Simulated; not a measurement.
# InSb: results and run times by method

The system is a crystal of composition InSb. A run at the HSE06 level (4 atoms, 6×6×4 k mesh) took 12 min, on 1 thread of an Intel Xeon at 2.5 GHz (Skylake/Cascade Lake).

Cell: 4 atoms, space group Cmcm, edges of 4.345, 4.345 and 6.127 Å, angles of 90°, 90° and 90.3°, 28.92 Å³ per atom. Single points with forces and stress, computed with an electronic-structure code. Settings: no spin polarisation.

| Method | Basis | k mesh | Gap (eV) | Pressure (GPa) | Largest force (eV/Å) | Wall time | Hardware |
| --- | --- | --- | --- | --- | --- | --- | --- |
| PBE | PAW, 420 eV | 6×6×4 | none | 0.2 | 0.081 | 7.8 s | 1 thread, Arm Neoverse V2 |
| r²SCAN | PAW, 500 eV | 10×10×8 | none | −1.4 | 0.066 | 1.9 min | 1 thread, Intel Xeon at 2.5 GHz (Skylake/Cascade Lake) |
| HSE06 | PAW, 420 eV | 6×6×4 | none | −1.6 | 0.135 | 12 min | 1 thread, Intel Xeon at 2.5 GHz (Skylake/Cascade Lake) |

No ratio to PBE is drawn for r²SCAN or HSE06, since the runs differ in hardware or settings.

The starting cell is the same as above. Relaxations of cell and atoms, run with an electronic-structure code. Settings: a 10×10×8 k mesh; no spin polarisation.

| Method | Basis | Relaxed volume (Å³/atom) | Gap (eV) | Wall time | Hardware | Notes |
| --- | --- | --- | --- | --- | --- | --- |
| PBE | PAW, 420 eV | 28.47 | none | 17 min | 1 thread, Arm Neoverse V1 |  |
| r²SCAN | PAW, 500 eV | 28.21 | none | 9.0 min | 1 thread, Intel Xeon Platinum 8375C (Ice Lake) | also fields on a grid |

No ratio is drawn from the two times, since the runs differ in hardware and settings.

The HSE06 run was launched with `dft run input.yaml --threads 1 --pin off --max-ram 2560MiB --backend cpu --events-out ev --progress --plain --runs-dir out`.

Times are wall-clock times, each measured once on a host shared with other jobs, which makes it rough. The program was a development build of December 2026, and later builds may differ in speed. The results hold for the settings shown, and need not be converged.
